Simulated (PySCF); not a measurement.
# How long does CAM-B3LYP take for C3H3O6Sm?

C3H3O6Sm has 13 atoms, and is taken here as neutral and with spin multiplicity 1. A run at the CAM-B3LYP level (174 basis functions) finished in 16 s in PySCF, on 4 threads of an Arm Neoverse V1, building on an earlier run. Every run below took under a minute.

Neighbour distances: Sm–O 2.40 Å, Sm–C 2.75 Å, C–O 1.27 Å, C–H 1.11 Å. Single points with forces, computed with PySCF 2.14.0. Settings: Sm lcecp-1-SVP with ECP51, O def2-SVP, C def2-SVP, H def2-SVP (174 functions); density fitting; 5 f electrons in the core, outside the multiplicity; started from an earlier run. Each run used 4 threads of an Arm Neoverse V1.

| Method | Energy (hartree) | HOMO–LUMO gap (eV) | Wall time |
| --- | --- | --- | --- |
| BLYP | −601.93749 | 5.21 | 11 s |
| CAM-B3LYP | −601.82281 | 10.55 | 16 s |
| TPSSh | −602.06162 | 6.57 | 17 s |
| ωB97X | −601.92154 | 12.64 | 16 s |

No ratio to BLYP is drawn for CAM-B3LYP, TPSSh or ωB97X, because of a start from an earlier run.

The CAM-B3LYP run was launched with `OMP_NUM_THREADS=4 python run.py`.

Each time is the wall time of a single run on a host shared with other jobs, which makes it rough. The results hold for the settings shown, and need not be converged.
